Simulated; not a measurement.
# How long does CCSD(T) take for CH3OSi?

CH3OSi has 6 atoms, and is taken here as neutral and with spin multiplicity 2. A run at the CCSD(T)/def2-TZVPP level (146 basis functions) needed 19 s, on 2 threads of an Intel Xeon 6975P-C (Granite Rapids). Every run below took under a minute.

Neighbour distances include: Si–O 1.63 Å, Si–C 1.66 Å, Si–H 1.47 Å, O–H 0.96 Å. Single points, run with an electronic-structure code. Settings: def2-TZVPP (146 functions); unrestricted. Each run used 2 threads of an Intel Xeon 6975P-C (Granite Rapids).

| Method | Energy (hartree) | Correlation energy (hartree) | Wall time | Notes |
| --- | --- | --- | --- | --- |
| PBE-D4 | −404.31689 | – | 1.6 s |  |
| r²SCAN-D4 | −404.51417 | – | 2.6 s |  |
| B3LYP-D4 | −404.62764 | – | 1.6 s |  |
| PBE0-D4 | −404.34667 | – | 1.6 s |  |
| ωB97M-V | −404.53372 | – | 8.5 s |  |
| CCSD(T) | −403.93424 | −0.53297 | 19 s | 7 frozen orbitals |

No ratio to PBE-D4 is drawn for the higher levels, because of different settings or searches for a lower state.

The CCSD(T) run was launched with `dft run in.yaml --threads 2 --pin off --events-out ev --progress --plain --max-ram 4352MiB`.

Times are wall-clock times, each measured once on a host shared with other jobs, which makes it rough. The times of the program are those of a development build of December 2026. Unless noted, its times include a search for a lower state from other starts. Results belong to these settings; their convergence is not shown here.
